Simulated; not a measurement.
# Mo12AsS23 at 2 levels of theory: results, times and hardware

The system is a supercell of composition Mo12AsS23 with a charge of −1 per cell. A run at the r²SCAN level (36 atoms, 3×4×2 k mesh) finished in 80 s, on 4 threads of an Intel Xeon 6975P-C (Granite Rapids).

Starting cell: 36 atoms, edges of 9.507, 6.338 and 12.324 Å, angles of 90°, 90° and 120°, 17.86 Å³ per atom. Relaxation of the atoms, computed with an electronic-structure code. Further output: populations and field gradients. Settings: plane waves to 420 eV with PAW; a 3×4×2 k mesh; no spin polarisation. PBE took 2.2 min on 4 threads of an Intel Xeon 6975P-C (Granite Rapids). Result: gap 0.65 eV.

Cell: 36 atoms, edges of 9.507, 6.338 and 12.324 Å, angles of 90°, 90° and 120°, 17.86 Å³ per atom. Its atoms' positions may differ from those above. Single point with forces, stress, populations and field gradients, computed with an electronic-structure code. Settings: plane waves to 500 eV with PAW; a 3×4×2 k mesh; no spin polarisation. r²SCAN took 80 s on 4 threads of an Intel Xeon 6975P-C (Granite Rapids). Result: gap 0.69 eV, largest force 0.383 eV/Å.

The r²SCAN run was launched with `dft run input.yaml --threads 4 --pin off --max-ram 8192MiB --backend cpu --events-out ev --progress --plain --runs-dir out`.

Each time is the wall time of a single run on a shared host, where other jobs can slow it. The times of the program are those of a development build of December 2026. Gaps lie between the cell's highest filled and lowest empty level on the k mesh. Results belong to these settings; their convergence is not shown here.
